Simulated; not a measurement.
What PBE and r²SCAN cost for YbCu2Te4

The system is a crystal of composition YbCu2Te4. A run at the r²SCAN level (7 atoms, 6×6×6 k mesh) needed 54 s, on 1 thread of an AMD EPYC 9R45 (Zen 5). Every run below took under a minute.

Cell: 7 atoms, space group Cmmm, edges of 5.745, 5.745 and 6.591 Å, angles of 90°, 90° and 95.7°, 30.92 Å³ per atom. Single points with forces and stress, run with an electronic-structure code. Settings: no spin polarisation. Hardware for each run: 1 thread of an AMD EPYC 9R45 (Zen 5).

Method  Basis        k mesh  Gap (eV)  Pressure (GPa)  Largest force (eV/Å)  Wall time
PBE     PAW, 420 eV  4×4×4   none      0.1             0.069                 11 s
r²SCAN  PAW, 500 eV  6×6×6   none      −1.0            0.128                 54 s

No ratio is drawn from the two times, since the runs differ in settings.

The r²SCAN run was launched with:
    dft run input.yaml --threads 1 --pin off --max-ram 2560MiB --backend cpu --events-out ev --progress --plain --runs-dir out

Times are wall-clock times, each measured once on a host shared with other jobs, which makes it rough. The times of the program are those of a development build of December 2026. Results belong to these settings; their convergence is not shown here.
